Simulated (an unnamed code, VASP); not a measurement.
# Timings for SrCl2: PBE and r²SCAN

The system is a crystal of composition SrCl2. A relaxation of cell and atoms at the r²SCAN+rVV10 level (3 atoms, 6×6×4 k mesh) needed 47 min in VASP, with 1 MPI rank on an Intel Xeon (Emerald Rapids).

Starting cell: 3 atoms, space group P-6m2, edges of 4.139, 4.139 and 7.581 Å, angles of 90°, 90° and 120°, 37.48 Å³ per atom. Relaxation of cell and atoms, computed with VASP 6.6.1. Settings: plane waves to 550 eV with PAW (Cl, Sr_sv); a 6×6×4 k mesh; no spin polarisation. r²SCAN+rVV10 took 47 min with 1 MPI rank on an Intel Xeon (Emerald Rapids). Result: relaxed volume 34.99 Å³/atom, gap 4.99 eV.

The time of r²SCAN+rVV10 includes a first relaxation with PBE, which took 1.9 min.

Starting cell: 3 atoms, space group P-6m2, edges of 3.475, 3.475 and 8.739 Å, angles of 90°, 90° and 120°, 30.46 Å³ per atom. Relaxation of cell and atoms, run with the unnamed code. Settings: plane waves to 420 eV with PAW; a 5×5×2 k mesh; no spin polarisation. PBE result: relaxed volume 36.84 Å³/atom, gap 4.66 eV.

Each step of the r²SCAN+rVV10 run was launched with `mpirun -np 1 vasp_std > vasp.out`.

Times are wall-clock times, each measured once on a shared host, where other jobs can slow it. The unnamed code was a development build of December 2026. Gaps are read on the k mesh, which can miss the band edges. Results belong to these settings; their convergence is not shown here.
